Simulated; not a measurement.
# The cost of calculations on CH5ISi2

CH5ISi2 (SMILES I[SiH]1C[SiH2]1) has 9 atoms, and is taken here as neutral and with spin multiplicity 1. A run at the CCSD(T)/def2-TZVPP level (235 basis functions) needed 2.4 min, on 4 threads of an Arm Neoverse V2. Every run below took under five minutes.

Neighbour distances include: Si–I 2.43 Å, Si–Si 2.24 Å, Si–C 1.89 to 1.91 Å, Si–H 1.48 Å. Single points, computed with an electronic-structure code. Settings: core potential. Each one ran with 4 threads of an Arm Neoverse V2.

| Method | Basis | Energy (hartree) | Correlation energy (hartree) | HOMO–LUMO gap (eV) | Dipole (D) | Wall time | Notes |
| --- | --- | --- | --- | --- | --- | --- | --- |
| LDA | def2-TZVPP (235 functions) | −914.71966 | – | 3.64 | – | 1.4 s |  |
| revPBE-D4 | def2-TZVPP (235 functions) | −917.77691 | – | 3.76 | – | 2.0 s |  |
| B97M-V | def2-TZVPP (235 functions) | −917.68479 | – | 4.19 | – | 10 s |  |
| r²SCAN-D4 | def2-TZVPP (235 functions) | −917.88609 | – | 4.18 | 1.39 | 5.5 s | also forces |
| HSE06-D4 | def2-TZVPP (235 functions) | −917.55570 | – | 4.79 | – | 3.7 s |  |
| PBE0-D4 | def2-TZVPP (235 functions) | −917.57345 | – | 5.55 | – | 3.4 s |  |
| ωB97X-V | def2-TZVPP (235 functions) | −917.72839 | – | 9.73 | – | 8.5 s |  |
| B2PLYP | def2-TZVPP (235 functions) | −917.39150 | – | – | – | 6.0 s | 15 frozen orbitals |
| MP2 | def2-QZVPP (429 functions) | −916.46714 | −1.10887 | – | – | 19 s | 15 frozen orbitals |
| RPA@PBE | def2-TZVPP (235 functions) | −916.64443 | −1.35906 | – | – | 4.9 s | 15 frozen orbitals |
| CCSD(T) | def2-TZVPP (235 functions) | −916.28668 | −0.94896 | – | – | 2.4 min | 15 frozen orbitals |

With matching settings and hardware, B2PLYP/def2-TZVPP took about 4.5 times as long as LDA/def2-TZVPP, RPA@PBE/def2-TZVPP about 3.6 times and CCSD(T)/def2-TZVPP about 110 times. No ratio to LDA/def2-TZVPP is drawn for r²SCAN-D4/def2-TZVPP or MP2/def2-QZVPP, since the runs differ in settings.

The CCSD(T)/def2-TZVPP run was launched with `dft run in.yaml --threads 4 --pin off --events-out ev --progress --plain --max-ram 10444MiB`.

Times are wall-clock times, each measured once on a shared host, where other jobs can slow it. The program was a development build of December 2026, and later builds may differ in speed. Unless noted, its times include a search for a lower state from other starts. The results hold for the settings shown, and need not be converged.
